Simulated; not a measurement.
# What HF and r²SCAN cost for CH7Al2N

CH7Al2N has 11 atoms, and is taken here as neutral and with spin multiplicity 1. A run at the r²SCAN-D4/def2-SVP level (99 basis functions) took 1.4 s, on 2 threads of an Arm Neoverse V2. Every run below took under ten seconds.

Neighbour distances include: Al–Al 2.72 Å, Al–N 1.77 Å, Al–C 1.99 to 2.01 Å, Al–H 1.56 to 1.63 Å. Single points, computed with an electronic-structure code. Hardware for each run: 2 threads of an Arm Neoverse V2.

| Method | Basis | Energy (hartree) | Wall time | Notes |
| --- | --- | --- | --- | --- |
| r²SCAN-D4 | def2-SVP (99 functions) | −581.60441 | 1.4 s | no search from other starts |
| HF | STO-3G (35 functions) | −573.24796 | 0.12 s |  |

No cost ratio is given, since the runs differ in settings.

The r²SCAN-D4/def2-SVP run was launched with `dft run input.yaml --threads 2 --pin off --max-ram 4350MiB --events-out events.jsonl --progress --plain --runs-dir runs`.

Each time is the wall time of a single run on a host shared with other jobs, which makes it rough. The times of the program are those of a development build of December 2026. Unless noted, its times include a search for a lower state from other starts. The results hold for the settings shown, and need not be converged.
